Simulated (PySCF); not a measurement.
# What LC-ωPBE and PBE0 cost for C7H15

C7H15 (SMILES C[C+](C)C(C)(C)C) has 22 atoms, and is taken here with a charge of +1 and with spin multiplicity 1. An NMR calculation at the PBE0/pcSseg-1 level (194 basis functions) finished in 28 s in PySCF, on 1 thread of an Intel Xeon Platinum 8375C (Ice Lake). Every run below took under a minute.

Neighbour distances: C–C 1.46 to 1.58 Å, C–H 1.09 to 1.11 Å. NMR calculations, run with PySCF 2.14.0 (with in-house routines). Settings: pcSseg-1 (194 functions); density fitting. Each run used 1 thread of an Intel Xeon Platinum 8375C (Ice Lake).
- LC-ωPBE: 55 s; mean C shielding 103.2 ppm, mean H shielding 28.84 ppm, HOMO–LUMO gap 11.23 eV
- PBE0: 28 s; mean C shielding 100.5 ppm, mean H shielding 28.74 ppm, HOMO–LUMO gap 6.26 eV

Each time is the wall time of a single run on a host shared with other jobs, which makes it rough. Results belong to these settings; their convergence is not shown here.
